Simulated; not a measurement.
# Timings for CH6GaSi2: r²SCAN, CCSD(T) and more

CH6GaSi2 (SMILES [CH3][Ga+][SiH]=[SiH2]) has 10 atoms, and is taken here with a charge of +1 and with spin multiplicity 1. A run at the CCSD(T)/def2-SVP level (112 basis functions) needed 36 s, on 2 threads of an AMD EPYC (Zen 3).

Neighbour distances include: Ga–Si 2.32 Å, Ga–C 1.93 Å, Si–Si 2.22 Å, Si–H 1.49 to 1.50 Å. Single points, computed with an electronic-structure code. Hardware for each run: 2 threads of an AMD EPYC (Zen 3).
- MP2 (def2-TZVPP, 247 functions; 20 frozen orbitals): 32 s; energy −2542.84175 hartree, correlation energy −0.61563 hartree
- CCSD(T) (def2-SVP, 112 functions; 20 frozen orbitals): 36 s; energy −2542.32357 hartree, correlation energy −0.59428 hartree

No cost ratio is given, since the runs differ in settings.

Another geometry was used too. Neighbour distances include: Ga–Si 2.55 Å, Ga–C 2.10 Å, Si–Si 2.36 Å, Si–H 1.48 to 1.53 Å. Single point, computed with an electronic-structure code. Settings: def2-SVP (112 functions); no search from other starts. r²SCAN-D4 took 7.5 s on 2 threads of an AMD EPYC (Zen 3). Result: energy −2544.68479 hartree.

The CCSD(T)/def2-SVP run was launched with `dft run input.yaml --threads 2 --pin off --max-ram 4350MiB --events-out events.jsonl --progress --plain --runs-dir runs`.

Times are wall-clock times, each measured once on a shared host, where other jobs can slow it. The program was a development build of December 2026, and later builds may differ in speed. Unless noted, its times include a search for a lower state from other starts. Results belong to these settings; their convergence is not shown here.
